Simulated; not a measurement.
# LaMo17S35: results and run times by method

The system is a supercell of composition LaMo17S35. A run at the HSE06 level (53 atoms, 1×1×1 shifted k mesh) took 5.9 min, on 8 threads of an Intel Xeon 6975P-C (Granite Rapids). Every run below took under ten minutes.

Cell: 53 atoms, edges of 9.367, 9.367 and 12.083 Å, angles of 90°, 90° and 120°, 17.32 Å³ per atom. Single points with forces, computed with an electronic-structure code. Settings: a 1×1×1 shifted k mesh; spin-polarised; total moment held. Each one ran with 8 threads of an Intel Xeon 6975P-C (Granite Rapids).

| Method | Basis | Gap (eV) | Largest force (eV/Å) | Net moment (μB) | Wall time |
| --- | --- | --- | --- | --- | --- |
| LDA | PAW (an earlier set), 420 eV | 0.14 | 0.422 | 1.00 | 14 s |
| PBEsol | PAW (an earlier set), 420 eV | 0.20 | 0.247 | 1.00 | 14 s |
| r²SCAN | PAW (an earlier set), 500 eV | 0.41 | 0.274 | 1.00 | 32 s |
| HSE06 | PAW (an earlier set), 420 eV | – | 0.644 | – | 5.9 min |

No ratio to LDA is drawn for r²SCAN or HSE06, because of different settings or searches for a lower state. At one k point in this cell, the results of HSE06 may be off.

The HSE06 run was launched with `dft run input.yaml --threads 8 --pin off --max-ram 18841MiB --backend cpu --events-out ev --progress --plain --runs-dir out`.

Times are wall-clock times, each measured once on a shared host, where other jobs can slow it. The times of the program are those of a development build of December 2026. With spin, its times can include a search for a lower state. Gaps lie between the cell's highest filled and lowest empty level on the k mesh. The 1×1×1 mesh is coarse, and a denser one would cost more. Results belong to these settings; their convergence is not shown here.
